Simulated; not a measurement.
# The cost of calculations on In30SiO48

The system is a supercell of composition In30SiO48 with a charge of −2 per cell. A run at the HSE06 level (79 atoms, 1×1×1 k mesh) finished in 2.9 min, on 8 threads of an Arm Neoverse V1, building on an earlier run. Every run below took under five minutes.

Cell: 79 atoms, edges of 10.289 Å, angles of 90°, 13.79 Å³ per atom. Single points with forces, run with an electronic-structure code. Settings: a 1×1×1 k mesh; no spin polarisation.
- PBE (plane waves to 420 eV with PAW (an earlier set); started from an earlier run): 4.8 s on 8 threads of an Arm Neoverse V1; gap 0.55 eV, largest force 0.013 eV/Å
- r²SCAN (plane waves to 500 eV with PAW (an earlier set)): 19 s on 8 threads of an Arm Neoverse V1; gap 1.00 eV, largest force 0.383 eV/Å
- HSE06 (plane waves to 420 eV with PAW (an earlier set); started from an earlier run; also populations and analysis of states): 2.9 min on 8 threads of an Arm Neoverse V1; gap 1.99 eV, largest force 0.614 eV/Å
- HSE06 (plane waves to 420 eV with PAW (an earlier set); started from an earlier run; also populations and analysis of states): 9.1 s on one NVIDIA H100 GPU and 4 threads of an AMD EPYC 7R13 (Zen 3); gap 1.99 eV, largest force 0.614 eV/Å

No ratio to PBE is drawn for r²SCAN, HSE06 (CPU) or HSE06 (GPU), since the runs differ in hardware or settings. The gap is 1.44 eV wider with HSE06 (CPU) than with PBE.

The HSE06 (CPU) run was launched with `dft run input.yaml --threads 8 --pin off --max-ram 19783MiB --backend cpu --events-out ev --progress --plain --runs-dir out`.

Times are wall-clock times, each measured once on a shared host, where other jobs can slow it. Other jobs may have used the GPU too. The program was a development build of December 2026, and later builds may differ in speed. Gaps lie between the cell's highest filled and lowest empty level on the k mesh. Results belong to these settings; their convergence is not shown here.
